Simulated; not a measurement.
# How long does CCSD(T) take for Na2Li3?

Na2Li3 has 5 atoms, and is taken here with a charge of +1 and with spin multiplicity 5, which need not be its ground state. A run at the CCSD(T)/def2-TZVPP level (121 basis functions) finished in 26 s, on 4 threads of an Arm Neoverse V2, building on an earlier run.

Neighbour distances: Na–Li 3.45 Å. Single points, computed with an electronic-structure code. Settings: unrestricted; no search from other starts; started from an earlier run. Hardware for each run: 4 threads of an Arm Neoverse V2.

| Method | Basis | Energy (hartree) | Correlation energy (hartree) | Wall time | Notes |
| --- | --- | --- | --- | --- | --- |
| PBE | def2-TZVP (106 functions) | −346.60174 | – | 1.2 s |  |
| r²SCAN | def2-TZVP (106 functions) | −346.83536 | – | 3.0 s |  |
| HF | def2-TZVP (106 functions) | −345.88036 | – | 0.45 s |  |
| CAM-B3LYP | def2-TZVP (106 functions) | −346.82056 | – | 2.5 s |  |
| HSE06 | def2-TZVP (106 functions) | −346.63296 | – | 1.6 s |  |
| ωB97M-V | def2-TZVP (106 functions) | −346.80740 | – | 6.0 s |  |
| MP2 | def2-TZVP (106 functions) | −346.30945 | −0.42907 | 0.55 s | 2 frozen orbitals |
| RPA@PBE | def2-TZVP (106 functions) | −346.60980 | −0.74538 | 1.8 s | 2 frozen orbitals |
| CCSD(T) | def2-TZVPP (121 functions) | −346.35331 | −0.46979 | 26 s | 2 frozen orbitals |

No ratio to PBE/def2-TZVP is drawn for the higher levels, because of different settings or a start from an earlier run.

The CCSD(T)/def2-TZVPP run was launched with `dft run in.yaml --threads 4 --pin off --events-out ev --progress --plain --max-ram 3916MiB`.

Times are wall-clock times, each measured once on a host shared with other jobs, which makes it rough. The times of the program are those of a development build of December 2026. The results hold for the settings shown, and need not be converged.
